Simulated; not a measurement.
# How long does r²SCAN take for C5H9Al?

C5H9Al (SMILES C=C[CH]([AlH2])C=C) has 15 atoms, and is taken here as neutral and with spin multiplicity 1. A run at the r²SCAN-D4/def2-SVP level (133 basis functions) took 1.2 s, on 4 threads of an Intel Xeon Platinum 8375C (Ice Lake). Every run below took under ten seconds.

Neighbour distances: Al–C 2.04 Å, C–C 1.33 to 1.48 Å, Al–H 1.55 Å, C–H 1.08 to 1.10 Å. Single points, computed with an electronic-structure code. Each one ran with 4 threads of an Intel Xeon Platinum 8375C (Ice Lake).

| Method | Basis | Energy (hartree) | Wall time | Notes |
| --- | --- | --- | --- | --- |
| r²SCAN-D4 | def2-SVP (133 functions) | −437.92404 | 1.2 s | no search from other starts |
| HF | STO-3G (43 functions) | −431.17402 | 0.16 s |  |

No cost ratio is given, since the runs differ in settings.

The r²SCAN-D4/def2-SVP run was launched with `dft run input.yaml --threads 4 --pin off --max-ram 7830MiB --events-out events.jsonl --progress --plain --runs-dir runs`.

Times are wall-clock times, each measured once on a shared host, where other jobs can slow it. The program was a development build of December 2026, and later builds may differ in speed. Unless noted, its times include a search for a lower state from other starts. Results belong to these settings; their convergence is not shown here.
